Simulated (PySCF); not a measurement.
The cost of calculations on C2H3N3

C2H3N3 (SMILES c1c[nH]nn1) has 8 atoms, and is taken here as neutral and with spin multiplicity 1. A run at the B3LYP-D3(BJ)/def2-TZVP level (173 basis functions) finished in 4.5 s in PySCF, on 1 thread of an Arm Neoverse V1. Every run below took under a minute.

Neighbour distances include: N–N 1.29 to 1.33 Å, C–N 1.35 to 1.36 Å, C–C 1.38 Å, N–H 1.01 Å. Single points, run with PySCF 2.14.0 (with in-house routines). Settings: def2-TZVP (173 functions); density fitting. Each run used 1 thread of an Arm Neoverse V1.

Method        Energy (hartree)  HOMO–LUMO gap (eV)  Dipole (D)  Wall time
BP86-D3(BJ)   −242.33995        5.03                4.34        11 s
OPBE          −242.22666        5.16                4.22        11 s
TPSS-D3(BJ)   −242.37110        5.30                4.34        16 s
HF            −240.86108        13.26               4.59        1.4 s
B3LYP-D3(BJ)  −242.32981        7.11                4.43        4.5 s
HSE06         −242.06658        6.80                4.43        12 s
PBE0-D3(BJ)   −242.05086        7.60                4.43        4.4 s

On like hardware and at like settings, PBE0-D3(BJ) took about 0.39 times as long as BP86-D3(BJ). A ratio under one can come from fewer iterations or a quieter host. No ratio to BP86-D3(BJ) is drawn for TPSS-D3(BJ), since the runs differ in settings.

Each time is the wall time of a single run on a shared host, where other jobs can slow it. The results hold for the settings shown, and need not be converged.
